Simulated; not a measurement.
# Hf16O33: results and run times by method

The system is a supercell of composition Hf16O33 with a charge of +1 per cell. A run at the HSE06 level (49 atoms, 1×1×1 shifted k mesh) needed 46 s, on one NVIDIA H100 GPU and 4 threads of an AMD EPYC 7R13 (Zen 3). Every run below took under a minute.

Cell: 49 atoms, edges of 10.192, 10.353 and 5.271 Å, angles of 90°, 99.6° and 90°, 11.19 Å³ per atom. Single points with forces, populations and analysis of states, computed with an electronic-structure code. Settings: a 1×1×1 shifted k mesh; spin-polarised; symmetry off. Each one ran with one NVIDIA H100 GPU and 4 threads of an AMD EPYC 7R13 (Zen 3).
- r²SCAN (plane waves to 500 eV with PAW): 10 s; gap 1.35 eV, largest force 0.148 eV/Å, net moment 1.00 μB
- HSE06 (plane waves to 420 eV with PAW): 46 s; gap 2.53 eV, largest force 1.044 eV/Å, net moment 1.00 μB

No ratio is drawn from the two times, since the runs differ in settings. At one k point in this cell, the results of HSE06 may be off.

The HSE06 run was launched with `dft run in.yaml --threads 4 --pin off --max-ram 38950MiB --runs-dir r --events-out ev --progress --plain --backend cuda --devices 0, --max-vram 37GiB`.

Each time is the wall time of a single run on a host shared with other jobs, which makes it rough. Other jobs may have used the GPU too. The times of the program are those of a development build of December 2026. With spin, its times can include a search for a lower state. Gaps lie between the cell's highest filled and lowest empty level on the k mesh. The 1×1×1 mesh is coarse, and a denser one would cost more. The results hold for the settings shown, and need not be converged.
